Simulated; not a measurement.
How long does CCSD(T) take for MgBH3O?

MgBH3O (SMILES B[O][MgH]) has 6 atoms, and is taken here as neutral and with spin multiplicity 1. A run at the CCSD(T)/def2-TZVPP level (136 basis functions) needed 16 s, on 2 threads of an Arm Neoverse V1. Every run below took under a minute.

Neighbour distances: Mg–O 1.80 Å, B–O 1.32 Å, Mg–H 1.69 Å, B–H 1.21 Å. Single points, run with an electronic-structure code. Settings: def2-TZVPP (136 functions). Hardware for each run: 2 threads of an Arm Neoverse V1.

Method     Energy (hartree)  Correlation energy (hartree)  HOMO–LUMO gap (eV)  Wall time  Notes
PBE-D4     −301.79867        –                             –                   1.2 s
r²SCAN-D4  −301.96997        –                             –                   2.5 s
B3LYP-D4   −302.09320        –                             –                   1.4 s
PBE0-D4    −301.82596        –                             6.13                1.3 s
ωB97M-V    −302.00167        –                             –                   5.5 s
CCSD(T)    −301.59643        −0.58477                      –                   16 s       3 frozen orbitals

On like hardware and at like settings, r²SCAN-D4 took about 2.0 times as long as PBE-D4, ωB97M-V about 4.6 times and CCSD(T) about 13 times.

The CCSD(T) run was launched with:
    dft run in.yaml --threads 2 --pin off --events-out ev --progress --plain --max-ram 4352MiB

Times are wall-clock times, each measured once on a host shared with other jobs, which makes it rough. The program was a development build of December 2026, and later builds may differ in speed. Unless noted, its times include a search for a lower state from other starts. Results belong to these settings; their convergence is not shown here.
